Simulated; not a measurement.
# The cost of calculations on CH3AlFO2

CH3AlFO2 has 8 atoms, and is taken here with a charge of +1 and with spin multiplicity 1. A run at the r²SCAN-D4/def2-SVP level (89 basis functions) finished in 1.5 s, on 2 threads of an Arm Neoverse V1. Every run below took under ten seconds.

Neighbour distances: Al–F 1.62 Å, Al–O 1.88 Å, C–O 1.12 to 1.17 Å, Al–H 1.49 Å. No bond of normal length joins CHAlFO2, H and H, which come within 0.87 Å. Single points, computed with an electronic-structure code. Hardware for each run: 2 threads of an Arm Neoverse V1.
- r²SCAN-D4 (def2-SVP, 89 functions; no search from other starts): 1.5 s; energy −531.94523 hartree
- HF (STO-3G, 32 functions): 0.16 s; energy −523.70364 hartree

No cost ratio is given, since the runs differ in settings.

The r²SCAN-D4/def2-SVP run was launched with `dft run input.yaml --threads 2 --pin off --max-ram 4350MiB --events-out events.jsonl --progress --plain --runs-dir runs`.

Each time is the wall time of a single run on a host shared with other jobs, which makes it rough. The program was a development build of December 2026, and later builds may differ in speed. Unless noted, its times include a search for a lower state from other starts. The results hold for the settings shown, and need not be converged.
